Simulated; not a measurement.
# How long does CCSD(T) take for Si2H2Cl2F?

Si2H2Cl2F (SMILES F[Si]1(Cl)[SiH2][Cl+]1) has 7 atoms, and is taken here with a charge of +1 and with spin multiplicity 1. A run at the CCSD(T)/def2-SVP level (96 basis functions) needed 16 s, on 1 thread of an Intel Xeon at 2.5 GHz (Skylake/Cascade Lake). Every run below took under a minute.

Neighbour distances: Si–Cl 2.00 to 2.32 Å, Si–Si 2.28 Å, Si–F 1.60 Å, Si–H 1.49 Å. Single points, computed with an electronic-structure code. Each one ran with 1 thread of an Intel Xeon at 2.5 GHz (Skylake/Cascade Lake).

| Method | Basis | Energy (hartree) | Correlation energy (hartree) | Wall time | Notes |
| --- | --- | --- | --- | --- | --- |
| MP2 | def2-TZVPP (227 functions) | −1598.26083 | −0.84021 | 22 s | 21 frozen orbitals |
| CCSD(T) | def2-SVP (96 functions) | −1597.44242 | −0.68906 | 16 s | 21 frozen orbitals |

No cost ratio is given, since the runs differ in settings.

The CCSD(T)/def2-SVP run was launched with `dft run input.yaml --threads 1 --pin off --max-ram 2610MiB --events-out events.jsonl --progress --plain --runs-dir runs`.

Each time is the wall time of a single run on a shared host, where other jobs can slow it. The program was a development build of December 2026, and later builds may differ in speed. Unless noted, its times include a search for a lower state from other starts. Results belong to these settings; their convergence is not shown here.
